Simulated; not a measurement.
# Timings for C10H9FRu: PBE, PBE0 and more

C10H9FRu has 21 atoms, and is taken here with a charge of +2 and with spin multiplicity 3, which need not be its ground state. A run at the PBE0-D4/def2-TZVP level (435 basis functions) finished in 85 s, on 4 threads of an Intel Xeon Platinum 8488C (Sapphire Rapids). Every run below took under five minutes.

Neighbour distances: Ru–C 2.17 to 2.26 Å, C–F 1.31 Å, C–C 1.42 to 1.45 Å, C–H 1.09 Å. Single points, run with an electronic-structure code. Settings: def2-TZVP (435 functions); unrestricted; no search from other starts; core potential. Each run used 4 threads of an Intel Xeon Platinum 8488C (Sapphire Rapids).
- PBE-D4 (started from an earlier run): 37 s; energy −580.20629 hartree
- r²SCAN-D4 (started from an earlier run): 63 s; energy −580.53592 hartree
- PBE0-D4: 85 s; energy −580.19345 hartree

No ratio to PBE-D4 is drawn for r²SCAN-D4 or PBE0-D4, because of different settings or a start from an earlier run.

The PBE0-D4 run was launched with `dft run in.yaml --threads 4 --pin off --events-out ev --progress --plain --max-ram 6963MiB`.

Each time is the wall time of a single run on a shared host, where other jobs can slow it. The program was a development build of December 2026, and later builds may differ in speed. Results belong to these settings; their convergence is not shown here.
